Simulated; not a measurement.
# The cost of calculations on C4H16N2O3Si2Sn

C4H16N2O3Si2Sn has 28 atoms, and is taken here as neutral and with spin multiplicity 1. A run at the RPA@PBE/def2-SVP level (268 basis functions) finished in 26 s, on 4 threads of an Arm Neoverse V1, building on an earlier run. Every run below took under a minute.

Neighbour distances include: Sn–O 1.99 to 2.00 Å, Sn–N 2.01 Å, Si–O 1.66 Å, C–N 1.45 Å. Single points, run with an electronic-structure code. Settings: no search from other starts. Each one ran with 4 threads of an Arm Neoverse V1.

| Method | Basis | Energy (hartree) | Correlation energy (hartree) | HOMO–LUMO gap (eV) | Wall time | Notes |
| --- | --- | --- | --- | --- | --- | --- |
| PBE-D4 | def2-SVP (268 functions) | −1289.26518 | – | 3.01 | 8.0 s | core potential; started from an earlier run |
| r²SCAN-D4 | def2-TZVP (499 functions) | −1290.73126 | – | 3.41 | 34 s | core potential; started from an earlier run |
| HF | STO-3G (106 functions) | −7022.64253 | – | 15.24 | 2.0 s |  |
| PBE0-D4 | def2-SVP (268 functions) | −1289.37025 | – | 5.34 | 19 s | core potential; started from an earlier run |
| MP2 | def2-SVP (268 functions) | −1286.89039 | −1.76254 | – | 17 s | 23 frozen orbitals; core potential; started from an earlier run |
| RPA@PBE | def2-SVP (268 functions) | −1287.83364 | −2.84346 | – | 26 s | 23 frozen orbitals; core potential; started from an earlier run |

No ratio to PBE-D4/def2-SVP is drawn for the higher levels, because of different settings or a start from an earlier run.

The RPA@PBE/def2-SVP run was launched with `dft run in.yaml --threads 4 --pin off --events-out ev --progress --plain --max-ram 6963MiB`.

Times are wall-clock times, each measured once on a host shared with other jobs, which makes it rough. The program was a development build of December 2026, and later builds may differ in speed. The results hold for the settings shown, and need not be converged.
